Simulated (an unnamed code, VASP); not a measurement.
# How long does HSE06 take for MgCAs2?

The system is a crystal of composition MgCAs2. A run at the HSE06 level (4 atoms, 6×6×2 k mesh) finished in 9.7 min in VASP, with 1 MPI rank on an Intel Xeon 6975P-C (Granite Rapids).

Cell: 4 atoms, space group P3m1, edges of 3.076, 3.076 and 8.729 Å, angles of 90°, 90° and 120°, 17.88 Å³ per atom. Single points with forces and stress, run with VASP 6.6.1. Settings: no spin polarisation.

| Method | Basis | k mesh | Gap (eV) | Pressure (GPa) | Largest force (eV/Å) | Wall time | Hardware | Notes |
| --- | --- | --- | --- | --- | --- | --- | --- | --- |
| PBE | PAW (As, C, Mg), 520 eV | 6×6×2 | none | 2.4 | 0.400 | 9.4 s | 1 MPI rank, Intel Xeon 6975P-C (Granite Rapids) |  |
| r²SCAN | PAW (As, C, Mg), 660 eV | 9×9×2 | none | 0.1 | 0.132 | 2.0 min | 1 MPI rank, Intel Xeon | also fields on a grid |
| HSE06 | PAW (As, C, Mg), 520 eV | 6×6×2 | none | −0.8 | 0.263 | 9.7 min | 1 MPI rank, Intel Xeon 6975P-C (Granite Rapids) |  |

With matching settings and hardware, HSE06 took about 62 times as long as PBE. No ratio to PBE is drawn for r²SCAN, since the runs differ in hardware and settings. The times of r²SCAN and HSE06 include a first step with PBE, which took 38 s and 7.8 s.

Starting cell: 8 atoms, space group P3m1, edges of 3.483, 3.483 and 13.679 Å, angles of 90°, 90° and 120°, 17.97 Å³ per atom. Relaxation of cell and atoms, run with the unnamed code. Settings: plane waves to 500 eV with PAW; a 12×12×2 k mesh; no spin polarisation; r²SCAN+rVV10. Result: relaxed volume 18.46 Å³/atom, no gap.

Each step of the HSE06 run was launched with `mpirun -np 1 vasp_std > vasp.out`.

Each time is the wall time of a single run on a host shared with other jobs, which makes it rough. Results belong to these settings; their convergence is not shown here.
